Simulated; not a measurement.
# How long does HSE06 take for Hg2SeS?

The system is a crystal of composition Hg2SeS. A run at the HSE06 level (8 atoms, 4×4×4 k mesh) finished in 1.8 min, on one NVIDIA H100 GPU and 2 threads of an AMD EPYC 7R13 (Zen 3).

Cell: 8 atoms, space group I-42d, edges of 7.412 Å, angles of 131.8°, 131.8° and 70.6°, 27.74 Å³ per atom. Single points with forces, stress and bands on a path, computed with an electronic-structure code. Settings: no spin polarisation.

| Method | Basis | k mesh | Gap (eV) | Pressure (GPa) | Largest force (eV/Å) | Wall time | Hardware |
| --- | --- | --- | --- | --- | --- | --- | --- |
| PBE | PAW, 420 eV | 6×6×6 | 0.02 | 1.7 | 0.009 | 39 s | 2 threads, AMD EPYC 7R13 (Zen 3) |
| r²SCAN | PAW, 500 eV | 6×6×6 | 0.02 | 0.0 | 0.004 | 37 s | 2 threads, AMD EPYC 7R13 (Zen 3) |
| HSE06 | PAW, 420 eV | 4×4×4 | 0.04 | −0.2 | 0.014 | 1.8 min | 1 × NVIDIA H100 + 2 threads, AMD EPYC 7R13 (Zen 3) |

No ratio to PBE is drawn for r²SCAN or HSE06, since the runs differ in hardware or settings.

Starting cell: 8 atoms, space group I-42d, edges of 7.496 Å, angles of 131.7°, 131.7° and 70.6°, 28.71 Å³ per atom. Relaxation of cell and atoms, run with an electronic-structure code. Further output: fields on a grid. Settings: plane waves to 500 eV with PAW; a 6×6×6 k mesh; no spin polarisation. r²SCAN took 2.3 min on 2 threads of an AMD EPYC 7R13 (Zen 3). Result: relaxed volume 27.74 Å³/atom, gap 0.02 eV.

The r²SCAN (relaxation) run was launched with `dft run input.yaml --threads 2 --pin off --max-ram 29491MiB --backend cpu --events-out ev --progress --plain --runs-dir out`.

Times are wall-clock times, each measured once on a host shared with other jobs, which makes it rough. Other jobs may have used the GPU too. The times of the program are those of a development build of December 2026. Gaps are read on the k mesh, which can miss the band edges. Results belong to these settings; their convergence is not shown here.
